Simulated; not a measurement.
# The cost of calculations on C6H7F

C6H7F (SMILES FC1C2C=CCC12) has 14 atoms, and is taken here as neutral and with spin multiplicity 1. A run at the r²SCAN-D4/def2-SVP level (133 basis functions) needed 2.0 s, on 4 threads of an Arm Neoverse V1. Every run below took under ten seconds.

Neighbour distances: C–F 1.36 Å, C–C 1.33 to 1.52 Å, C–H 1.08 to 1.09 Å. Single points, computed with an electronic-structure code. Each run used 4 threads of an Arm Neoverse V1.
- r²SCAN-D4 (def2-SVP, 133 functions; no search from other starts): 2.0 s; energy −332.20387 hartree
- HF (STO-3G, 42 functions): 0.18 s; energy −326.48678 hartree

No ratio is drawn from the two times, since the runs differ in settings.

The r²SCAN-D4/def2-SVP run was launched with `dft run input.yaml --threads 4 --pin off --max-ram 7830MiB --events-out events.jsonl --progress --plain --runs-dir runs`.

Each time is the wall time of a single run on a shared host, where other jobs can slow it. The program was a development build of December 2026, and later builds may differ in speed. Unless noted, its times include a search for a lower state from other starts. The results hold for the settings shown, and need not be converged.
